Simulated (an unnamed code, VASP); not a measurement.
How long does r²SCAN take for Be2Sc?

The system is a crystal of composition Be2Sc. A relaxation of cell and atoms at the r²SCAN level (3 atoms, 12×12×14 k mesh) took 41 s in the unnamed code, on 1 thread of an Arm Neoverse V1.

Starting cell: 3 atoms, space group P6/mmm, edges of 3.921, 3.921 and 3.108 Å, angles of 90°, 90° and 120°, 13.80 Å³ per atom. Relaxation of cell and atoms, computed with the unnamed code. Settings: plane waves to 500 eV with PAW; a 12×12×14 k mesh; no spin polarisation. r²SCAN took 41 s on 1 thread of an Arm Neoverse V1. Result: relaxed volume 13.80 Å³/atom, no gap.

Another cell: 3 atoms, space group P6/mmm, edges of 3.893, 3.893 and 3.079 Å, angles of 90°, 90° and 120°, 13.47 Å³ per atom. Single point with forces and stress, run with VASP 6.6.1. Settings: plane waves to 600 eV with PAW (Be, Sc_sv); a 6×6×6 k mesh; no spin polarisation; PBEsol. Result: no gap, pressure 0.2 GPa.

A busy host probably lengthened the run of PBEsol.

The r²SCAN run was launched with:
    dft run input.yaml --threads 1 --pin off --max-ram 2560MiB --backend cpu --events-out ev --progress --plain --runs-dir out

Times are wall-clock times, each measured once on a host shared with other jobs, which makes it rough. The times of the unnamed code are those of a development build of December 2026. Results belong to these settings; their convergence is not shown here.
